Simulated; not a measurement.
# What r²SCAN and CCSD(T) cost for CH7AsB

CH7AsB (SMILES B[AsH2+]C) has 10 atoms, and is taken here with a charge of +1 and with spin multiplicity 1. A run at the CCSD(T)/def2-TZVP level (152 basis functions) took 35 s, on 2 threads of an Arm Neoverse V1. Every run below took under a minute.

Neighbour distances include: C–As 1.94 Å, B–As 2.06 Å, As–H 1.51 to 1.52 Å, C–H 1.11 Å. Single points, computed with an electronic-structure code. Each one ran with 2 threads of an Arm Neoverse V1.

| Method | Basis | Energy (hartree) | Correlation energy (hartree) | HOMO–LUMO gap (eV) | Wall time | Notes |
| --- | --- | --- | --- | --- | --- | --- |
| PBE0 | def2-TZVPD (191 functions) | −2302.39062 | – | 6.91 | 6.3 s | also forces |
| CCSD(T) | def2-TZVP (152 functions) | −2301.16446 | −0.58906 | – | 35 s | 11 frozen orbitals |

No ratio is drawn from the two times, since the runs differ in settings.

Another geometry was used too. Neighbour distances include: C–As 1.95 Å, B–As 2.00 Å, As–H 1.47 Å, C–H 1.09 Å. Single point, computed with an electronic-structure code. Settings: def2-SVP (95 functions); no search from other starts. r²SCAN-D4 took 1.7 s on 2 threads of an Arm Neoverse V1. Result: energy −2302.34752 hartree.

The CCSD(T)/def2-TZVP run was launched with `dft run input.yaml --threads 2 --pin off --max-ram 4350MiB --events-out events.jsonl --progress --plain --runs-dir runs`.

Times are wall-clock times, each measured once on a shared host, where other jobs can slow it. The program was a development build of December 2026, and later builds may differ in speed. Unless noted, its times include a search for a lower state from other starts. Results belong to these settings; their convergence is not shown here.
